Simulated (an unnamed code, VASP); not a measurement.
# How long does r²SCAN take for Na2Pd2O3?

The system is a crystal of composition Na2Pd2O3. A run at the r²SCAN level (7 atoms, 8×8×6 k mesh) finished in 28 min in VASP, with 1 MPI rank on an Intel Xeon.

Starting cell: 7 atoms, space group C2/m, edges of 4.556, 4.556 and 6.088 Å, angles of 112°, 112° and 87.2°, 15.42 Å³ per atom. Relaxation of cell and atoms, run with the unnamed code. Settings: plane waves to 420 eV with PAW; an 8×8×6 k mesh; no spin polarisation; PBE. Result: relaxed volume 15.49 Å³/atom, no gap.

Another cell: 7 atoms, space group Fmmm, edges of 4.582, 4.582 and 6.158 Å, angles of 113.3°, 113.3° and 86.4°, 15.49 Å³ per atom. Single point with forces, stress and fields on a grid, computed with VASP 6.6.1. Settings: plane waves to 660 eV with PAW (Na_pv, O, Pd); an 8×8×6 k mesh; no spin polarisation. r²SCAN took 28 min with 1 MPI rank on an Intel Xeon. Result: gap 0.04 eV, pressure −3.4 GPa, largest force 0.200 eV/Å.

The time of r²SCAN includes a first step with PBE, which took 7.7 min.

Each step of the r²SCAN run was launched with `mpirun -np 1 vasp_std > vasp.out`.

Times are wall-clock times, each measured once on a shared host, where other jobs can slow it. The unnamed code was a development build of December 2026. Gaps are read on the k mesh, which can miss the band edges. The results hold for the settings shown, and need not be converged.
